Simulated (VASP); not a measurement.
# How long does r²SCAN take for Ta2PbO3?

The system is a crystal of composition Ta2PbO3. A run at the r²SCAN level (12 atoms, 8×8×4 k mesh) finished in 71 min in VASP, with 1 MPI rank on an Intel Xeon (Emerald Rapids).

Cell: 12 atoms, space group C2/m, edges of 5.351, 5.351 and 7.471 Å, angles of 96.8°, 96.8° and 121.7°, 14.70 Å³ per atom. Single points with forces, stress and fields on a grid, computed with VASP 6.6.1. Settings: an 8×8×4 k mesh; no spin polarisation.
- PBE (plane waves to 600 eV with PAW (O, Pb_d, Ta_pv)): 21 min with 1 MPI rank on an Intel Xeon; no gap, pressure 0.2 GPa, largest force 0.062 eV/Å
- r²SCAN (plane waves to 660 eV with PAW (O, Pb_d, Ta_pv)): 71 min with 1 MPI rank on an Intel Xeon (Emerald Rapids); no gap, pressure −3.5 GPa, largest force 0.407 eV/Å

No ratio is drawn from the two times, since the runs differ in hardware and settings. The time of r²SCAN includes a first step with PBE, which took 24 min.

Each step of the r²SCAN run was launched with `mpirun -np 1 vasp_std > vasp.out`.

Times are wall-clock times, each measured once on a host shared with other jobs, which makes it rough. The results hold for the settings shown, and need not be converged.
